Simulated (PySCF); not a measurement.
# The cost of calculations on C4H4BClFO2S

C4H4BClFO2S (SMILES O[B-](O)(F)c1ccc(Cl)s1) has 14 atoms, and is taken here with a charge of −1 and with spin multiplicity 1. An NMR calculation at the PBE0/pcSseg-1 level (204 basis functions) took 23 s in PySCF, on 1 thread of an Intel Xeon 6975P-C (Granite Rapids). Every run below took under a minute.

Neighbour distances include: C–Cl 1.73 Å, C–S 1.73 Å, B–F 1.46 Å, B–O 1.44 to 1.46 Å. NMR calculation, run with PySCF 2.14.0 (with in-house routines). Settings: pcSseg-1 (204 functions); density fitting. PBE0 took 23 s on 1 thread of an Intel Xeon 6975P-C (Granite Rapids). Result: mean C shielding 42.3 ppm, mean H shielding 28.24 ppm, HOMO–LUMO gap 5.97 eV.

The geometry is the same as above. Single point, run with PySCF 2.14.0 (with in-house routines). Settings: ma-def2-SVP (208 functions); density fitting. ωB97X-D3(BJ) took 12 s on 1 thread of an Intel Xeon 6975P-C (Granite Rapids). Result: energy −1288.15467 hartree, HOMO–LUMO gap 9.30 eV.

Each time is the wall time of a single run on a shared host, where other jobs can slow it. Results belong to these settings; their convergence is not shown here.
